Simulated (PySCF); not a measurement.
# What PBE and CCSD(T) cost for HfSiNH4Br3

HfSiNH4Br3 has 10 atoms, and is taken here as neutral and with spin multiplicity 1. A run at the CCSD(T)/def2-SVP level (180 basis functions) took 6.2 min in PySCF, on 2 threads of an Intel Xeon Platinum 8259CL (Cascade Lake). Every run below took under ten minutes.

Neighbour distances include: Hf–Br 2.48 to 2.49 Å, Hf–Si 3.28 Å, Hf–N 2.00 Å, Si–N 1.74 Å. Single points, run with PySCF 2.14.0. Settings: density fitting; core potential. Each run used 2 threads of an Intel Xeon Platinum 8259CL (Cascade Lake).

| Method | Basis | Energy (hartree) | Correlation energy (hartree) | HOMO–LUMO gap (eV) | Dipole (D) | Wall time | Notes |
| --- | --- | --- | --- | --- | --- | --- | --- |
| PBE-D4 | def2-TZVPP (329 functions) | −8116.13104 | – | 4.26 | 2.33 | 69 s |  |
| SVWN5 | def2-TZVPP (329 functions) | −8105.12044 | – | 4.16 | 2.41 | 54 s |  |
| r²SCAN-D4 | def2-TZVPP (329 functions) | −8117.41537 | – | 4.76 | 2.42 | 92 s |  |
| B3LYP-D4 | def2-TZVPP (329 functions) | −8117.62892 | – | 5.92 | 2.39 | 46 s |  |
| PBE0-D4 | def2-TZVPP (329 functions) | −8116.40168 | – | 6.36 | 2.40 | 46 s |  |
| ωB97M-V | def2-TZVPP (329 functions) | −8116.93132 | – | 10.60 | 2.41 | 3.2 min |  |
| B2PLYP | def2-TZVPP (329 functions) | −8115.96654 | – | – | – | 52 s | 48 frozen orbitals |
| MP2 | def2-TZVPP (329 functions) | −8111.94564 | −1.13639 | – | – | 25 s | 48 frozen orbitals |
| CCSD(T) | def2-SVP (180 functions) | −8110.59725 | −0.92777 | – | – | 6.2 min | 48 frozen orbitals |

On like hardware and at like settings, ωB97M-V/def2-TZVPP took about 2.8 times as long as PBE-D4/def2-TZVPP, B2PLYP/def2-TZVPP about 0.76 times and MP2/def2-TZVPP about 0.37 times. A ratio under one can come from fewer iterations or a quieter host. No ratio to PBE-D4/def2-TZVPP is drawn for CCSD(T)/def2-SVP, since the runs differ in settings.

The CCSD(T)/def2-SVP run was launched with `python input.py`.

Each time is the wall time of a single run on a host shared with other jobs, which makes it rough. Results belong to these settings; their convergence is not shown here.
